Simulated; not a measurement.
# ReP2 at 2 levels of theory: results, times and hardware

The system is a crystal of composition ReP2. A run at the r²SCAN level (3 atoms, 12×12×8 k mesh) took 11 s, on 1 thread of an Arm Neoverse V1. Every run below took under a minute.

Starting cell: 3 atoms, space group P-3m1, edges of 3.080, 3.080 and 5.130 Å, angles of 90°, 90° and 120°, 14.05 Å³ per atom. Relaxation of cell and atoms, computed with an electronic-structure code. Settings: plane waves to 420 eV with PAW; a 6×6×4 k mesh; no spin polarisation. PBE took 6.2 s on 1 thread of an Arm Neoverse V1. Result: relaxed volume 14.17 Å³/atom, no gap.

Another cell: 3 atoms, space group P-3m1, edges of 3.087, 3.087 and 5.151 Å, angles of 90°, 90° and 120°, 14.17 Å³ per atom. Single point with forces and stress, computed with an electronic-structure code. Settings: plane waves to 500 eV with PAW; a 12×12×8 k mesh; no spin polarisation. r²SCAN took 11 s on 1 thread of an Arm Neoverse V1. Result: no gap, pressure −2.7 GPa, largest force 0.281 eV/Å.

The r²SCAN run was launched with `dft run input.yaml --threads 1 --pin off --max-ram 2560MiB --backend cpu --events-out ev --progress --plain --runs-dir out`.

Each time is the wall time of a single run on a shared host, where other jobs can slow it. The times of the program are those of a development build of December 2026. The results hold for the settings shown, and need not be converged.
